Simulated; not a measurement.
# GeH3S3F: results and run times by method

GeH3S3F has 8 atoms, and is taken here with a charge of +1 and with spin multiplicity 2. A run at the PBE0/def2-TZVPD level (259 basis functions) took 43 s, on 2 threads of an Intel Xeon Platinum 8375C (Ice Lake). Every run below took under a minute.

Neighbour distances: Ge–S 2.20 to 2.21 Å, Ge–F 1.74 Å, S–H 1.35 Å. Single point, computed with an electronic-structure code. Settings: def2-TZVPD (259 functions); unrestricted. PBE0 took 43 s on 2 threads of an Intel Xeon Platinum 8375C (Ice Lake). Result: energy −3372.31416 hartree.

Another geometry was used too. Neighbour distances: Ge–S 2.10 to 2.19 Å, Ge–F 1.74 Å, S–H 1.32 to 1.46 Å. The geometry need not be a minimum. Single point, computed with an electronic-structure code. Settings: cc-pVDZ (110 functions); unrestricted. SVWN5 took 3.3 s on 4 threads of an Arm Neoverse V1. Result: energy −3365.08471 hartree.

The PBE0/def2-TZVPD run was launched with `dft run input.yaml --threads 2 --pin off --max-ram 5220MiB --events-out events.jsonl --progress --plain --runs-dir runs`.

Times are wall-clock times, each measured once on a shared host, where other jobs can slow it. The times of the program are those of a development build of December 2026. Unless noted, its times include a search for a lower state from other starts. Results belong to these settings; their convergence is not shown here.
